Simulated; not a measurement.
# What PBE and BHLYP cost for CH7BrOSi

CH7BrOSi has 11 atoms, and is taken here as neutral and with spin multiplicity 1. A geometry optimisation at the BHLYP-D4/def2-SVP level (113 basis functions) needed 47 s, on 4 threads of an Arm Neoverse N1. Every run below took under a minute.

Neighbour distances at the start include: Si–Br 2.29 Å, Si–O 1.63 Å, C–O 1.40 Å, Si–H 1.46 to 1.47 Å. No bond of normal length joins CH5BrOSi and H2, which come within 2.47 Å. Geometry optimisation, computed with an electronic-structure code. Settings: def2-SVP (113 functions); unrestricted. BHLYP-D4 took 47 s on 4 threads of an Arm Neoverse N1. Result: energy −2980.66854 hartree, dipole 1.62 D.

Neighbour distances at the start include: Si–Br 2.29 Å, Si–O 1.67 Å, C–O 1.42 Å, Si–H 1.49 to 1.50 Å. No bond of normal length joins CH5BrOSi and H2, which come within 2.50 Å. Geometry optimisation, run with an electronic-structure code. Settings: def2-SVP (113 functions). PBE-D4 took 17 s on 2 threads of an AMD EPYC 7R13 (Zen 3). Result: energy −2980.05368 hartree, dipole 1.50 D.

The BHLYP-D4 run was launched with `dft run input.yaml --threads 4 --pin off --max-ram 5120MiB --backend cpu --events-out ev --progress --plain --runs-dir out`.

Times are wall-clock times, each measured once on a host shared with other jobs, which makes it rough. The times of the program are those of a development build of December 2026. Unless noted, its times include a search for a lower state from other starts. Results belong to these settings; their convergence is not shown here.
